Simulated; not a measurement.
# What PBE and r²SCAN cost for ZnO

The system is a crystal of composition ZnO. A run at the r²SCAN level (8 atoms, 8×8×8 k mesh) took 15 s, on 4 threads of an Arm Neoverse V2, building on an earlier run. Every run below took under a minute.

Cell: 8 atoms, space group I4cm, edges of 5.279 Å, angles of 104.5°, 104.5° and 119.9°, 13.80 Å³ per atom. Single points, run with an electronic-structure code. Settings: no spin polarisation. Each one ran with 4 threads of an Arm Neoverse V2.

| Method | Basis | k mesh | Gap (eV) | Pressure (GPa) | Wall time | Notes |
| --- | --- | --- | --- | --- | --- | --- |
| PBE | PAW, 420 eV | 4×4×4 | 0.93 | 0.0 | 2.3 s | also forces and stress |
| r²SCAN | PAW, 500 eV | 8×8×8 | 1.30 | – | 15 s | started from an earlier run; also analysis of states |

No ratio is drawn from the two times, since the runs differ in settings.

The r²SCAN run was launched with `dft run input.yaml --threads 4 --pin off --max-ram 8192MiB --backend cpu --events-out ev --progress --plain --runs-dir out`.

Each time is the wall time of a single run on a shared host, where other jobs can slow it. The program was a development build of December 2026, and later builds may differ in speed. Gaps are read on the k mesh, which can miss the band edges. The results hold for the settings shown, and need not be converged.
